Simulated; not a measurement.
# C2H6FNSn at 11 levels of theory: results, times and hardware

C2H6FNSn (SMILES C[N](C)[Sn][F]) has 11 atoms, and is taken here as neutral and with spin multiplicity 1. A run at the CCSD(T)/def2-TZVPP level (258 basis functions) finished in 6.3 min, on 4 threads of an Arm Neoverse V1.

Neighbour distances: Sn–F 1.96 Å, Sn–N 2.02 Å, C–N 1.44 Å, C–H 1.09 to 1.10 Å. Single points, computed with an electronic-structure code. Settings: core potential. Hardware for each run: 4 threads of an Arm Neoverse V1.

| Method | Basis | Energy (hartree) | Correlation energy (hartree) | HOMO–LUMO gap (eV) | Dipole (D) | Wall time | Notes |
| --- | --- | --- | --- | --- | --- | --- | --- |
| BLYP-D4 | def2-TZVPP (258 functions) | −448.77745 | – | 2.83 | – | 2.5 s |  |
| revPBE-D4 | def2-TZVPP (258 functions) | −448.87066 | – | 2.89 | – | 2.5 s |  |
| B97M-V | def2-TZVPP (258 functions) | −448.82543 | – | 3.14 | – | 11 s |  |
| r²SCAN-D4 | def2-TZVPP (258 functions) | −448.83245 | – | 3.16 | 2.82 | 6.0 s | also forces |
| HSE06-D4 | def2-TZVPP (258 functions) | −448.61026 | – | 3.89 | – | 3.7 s |  |
| LC-ωPBE | def2-TZVPP (258 functions) | −448.75872 | – | 9.14 | – | 3.0 s |  |
| PBE0-D4 | def2-TZVPP (258 functions) | −448.62408 | – | 4.65 | – | 3.7 s |  |
| B2PLYP | def2-TZVPP (258 functions) | −448.49360 | – | – | – | 7.5 s | 8 frozen orbitals |
| MP2 | def2-QZVPP (490 functions) | −448.02619 | −1.40581 | – | – | 33 s | 8 frozen orbitals |
| RPA@PBE | def2-TZVPP (258 functions) | −448.27043 | −1.73408 | – | – | 8.5 s | 8 frozen orbitals |
| CCSD(T) | def2-TZVPP (258 functions) | −447.79525 | −1.18890 | – | – | 6.3 min | 8 frozen orbitals |

At the same numerical settings on the same kind of machine, B2PLYP/def2-TZVPP took about 3.1 times as long as BLYP-D4/def2-TZVPP, RPA@PBE/def2-TZVPP about 3.5 times and CCSD(T)/def2-TZVPP about 150 times. No ratio to BLYP-D4/def2-TZVPP is drawn for r²SCAN-D4/def2-TZVPP or MP2/def2-QZVPP, since the runs differ in settings.

The CCSD(T)/def2-TZVPP run was launched with `dft run in.yaml --threads 4 --pin off --events-out ev --progress --plain --max-ram 10444MiB`.

Times are wall-clock times, each measured once on a host shared with other jobs, which makes it rough. The times of the program are those of a development build of December 2026. Unless noted, its times include a search for a lower state from other starts. The results hold for the settings shown, and need not be converged.
